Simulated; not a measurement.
# B3N3H6O2: results and run times by method

B3N3H6O2 (SMILES OB1NBNBN1O) has 14 atoms, and is taken here as neutral and with spin multiplicity 1. A run at the CCSD(T)/def2-SVP level (142 basis functions) took 18 s, on 2 threads of an Intel Xeon 6975P-C (Granite Rapids).

Neighbour distances include: N–O 1.42 Å, B–O 1.36 Å, B–N 1.42 to 1.45 Å, O–H 0.97 Å. Single points, run with an electronic-structure code. Hardware for each run: 2 threads of an Intel Xeon 6975P-C (Granite Rapids).
- MP2 (def2-TZVPP, 332 functions; 8 frozen orbitals): 8.7 s; energy −392.40477 hartree, correlation energy −1.37194 hartree
- CCSD(T) (def2-SVP, 142 functions; 8 frozen orbitals): 18 s; energy −391.76242 hartree, correlation energy −1.18389 hartree

No ratio is drawn from the two times, since the runs differ in settings.

Another geometry was used too. Neighbour distances include: N–O 1.43 Å, B–O 1.36 Å, B–N 1.40 to 1.44 Å, O–H 0.96 to 0.97 Å. Single point, computed with an electronic-structure code. Settings: def2-SVP (142 functions); no search from other starts. r²SCAN-D4 took 1.5 s on 2 threads of an Intel Xeon 6975P-C (Granite Rapids). Result: energy −392.60262 hartree, HOMO–LUMO gap 5.52 eV.

The CCSD(T)/def2-SVP run was launched with `dft run input.yaml --threads 2 --pin off --max-ram 5220MiB --events-out events.jsonl --progress --plain --runs-dir runs`.

Each time is the wall time of a single run on a shared host, where other jobs can slow it. The times of the program are those of a development build of December 2026. Unless noted, its times include a search for a lower state from other starts. Results belong to these settings; their convergence is not shown here.
